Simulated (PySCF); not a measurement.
How long does PBE0 take for C5H8O2?

C5H8O2 (SMILES C=CC(C)C(=O)O) has 15 atoms, and is taken here as neutral and with spin multiplicity 1. An NMR calculation at the PBE0/pcSseg-1 level (159 basis functions) took 33 s in PySCF, on 1 thread of an Arm Neoverse V1. Every run below took under a minute.

Neighbour distances: C–O 1.20 to 1.34 Å, C–C 1.32 to 1.53 Å, O–H 0.97 Å, C–H 1.08 to 1.09 Å. NMR calculations, computed with PySCF 2.14.0 (with in-house routines). Settings: pcSseg-1 (159 functions); density fitting. Each run used 1 thread of an Arm Neoverse V1.

Method    Mean C shielding (ppm)  Mean H shielding (ppm)  HOMO–LUMO gap (eV)  Wall time  Notes
PBE0      82.9                    27.93                   7.30                33 s
mPW1PW91  82.1                    27.98                   7.31                21 s       also field gradients

No ratio is drawn from the two times, since the runs differ in settings.

Times are wall-clock times, each measured once on a shared host, where other jobs can slow it. The results hold for the settings shown, and need not be converged.
